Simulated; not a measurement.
# NaBH2 at 6 levels of theory: results, times and hardware

NaBH2 has 4 atoms, and is taken here as neutral and with spin multiplicity 1. A run at the CCSD(T)/def2-TZVPP level (91 basis functions) needed 1.4 s, on 2 threads of an Arm Neoverse V2. Every run below took under ten seconds.

Neighbour distances: Na–B 2.71 Å, Na–H 2.29 Å, B–H 1.25 Å. Single points, run with an electronic-structure code. Settings: def2-TZVPP (91 functions). Each one ran with 2 threads of an Arm Neoverse V2.

| Method | Energy (hartree) | Correlation energy (hartree) | HOMO–LUMO gap (eV) | Wall time | Notes |
| --- | --- | --- | --- | --- | --- |
| PBE-D4 | −188.06420 | – | – | 0.90 s |  |
| r²SCAN-D4 | −188.17154 | – | – | 1.4 s |  |
| B3LYP-D4 | −188.25336 | – | – | 0.65 s |  |
| PBE0-D4 | −188.08102 | – | 2.14 | 0.65 s |  |
| ωB97M-V | −188.18369 | – | – | 2.8 s |  |
| CCSD(T) | −187.90079 | −0.32532 | – | 1.4 s | 2 frozen orbitals |

With matching settings and hardware, ωB97M-V took about 2.0 times as long as r²SCAN-D4, and CCSD(T) about 1.1 times. No ratio to r²SCAN-D4 is drawn for B3LYP-D4 or PBE0-D4, because of a very short run.

The CCSD(T) run was launched with `dft run in.yaml --threads 2 --pin off --events-out ev --progress --plain --max-ram 4352MiB`.

Times are wall-clock times, each measured once on a shared host, where other jobs can slow it. The program was a development build of December 2026, and later builds may differ in speed. Unless noted, its times include a search for a lower state from other starts. Results belong to these settings; their convergence is not shown here.
